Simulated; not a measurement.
# The cost of calculations on CaGa15O24

The system is a supercell of composition CaGa15O24 with a charge of −1 per cell. A run at the HSE06 level (40 atoms, 1×1×1 shifted k mesh) finished in 23 s, on 8 threads of an Intel Xeon 6975P-C (Granite Rapids), building on an earlier run. Every run below took under a minute.

Cell: 40 atoms, edges of 5.399, 10.798 and 10.798 Å, angles of 55.9°, 10.06 Å³ per atom. Single points with forces, run with an electronic-structure code. Settings: a 1×1×1 shifted k mesh; no spin polarisation. Each one ran with 8 threads of an Intel Xeon 6975P-C (Granite Rapids).
- PBE (plane waves to 550 eV with PAW (an earlier set)): 3.0 s; gap 3.63 eV, largest force 0.016 eV/Å
- r²SCAN (plane waves to 500 eV with PAW (an earlier set)): 3.6 s; gap 4.27 eV, largest force 0.266 eV/Å
- HSE06 (plane waves to 420 eV with PAW (an earlier set); started from an earlier run; also populations and analysis of states): 23 s; gap 5.46 eV, largest force 0.283 eV/Å

No ratio to PBE is drawn for r²SCAN or HSE06, since the runs differ in settings. At one k point in this cell, the results of HSE06 may be off.

The HSE06 run was launched with `dft run input.yaml --threads 8 --pin off --max-ram 19783MiB --backend cpu --events-out ev --progress --plain --runs-dir out`.

Each time is the wall time of a single run on a host shared with other jobs, which makes it rough. The times of the program are those of a development build of December 2026. Gaps lie between the cell's highest filled and lowest empty level on the k mesh. The 1×1×1 mesh is coarse, and a denser one would cost more. Results belong to these settings; their convergence is not shown here.
